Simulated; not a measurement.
# Timings for C7H20SiTi: PBE, PBE0 and more

C7H20SiTi has 29 atoms, and is taken here with a charge of +1 and with spin multiplicity 2. A run at the PBE0-D4/def2-TZVP level (419 basis functions) took 83 s, on 4 threads of an Arm Neoverse V2.

Neighbour distances: Ti–C 2.05 to 2.07 Å, Si–C 1.89 to 1.90 Å, C–H 1.11 to 1.12 Å. Single points, run with an electronic-structure code. Settings: def2-TZVP (419 functions); unrestricted; no search from other starts. Hardware for each run: 4 threads of an Arm Neoverse V2.
- BLYP-D4 (started from an earlier run): 33 s; energy −1417.47167 hartree
- PBE-D4 (started from an earlier run): 34 s; energy −1416.81748 hartree
- PBE0-D4: 83 s; energy −1416.89178 hartree

No ratio to PBE-D4 is drawn for PBE0-D4, since the runs differ in settings.

The PBE0-D4 run was launched with `dft run in.yaml --threads 4 --pin off --events-out ev --progress --plain --max-ram 6963MiB`.

Times are wall-clock times, each measured once on a host shared with other jobs, which makes it rough. The program was a development build of December 2026, and later builds may differ in speed. Results belong to these settings; their convergence is not shown here.
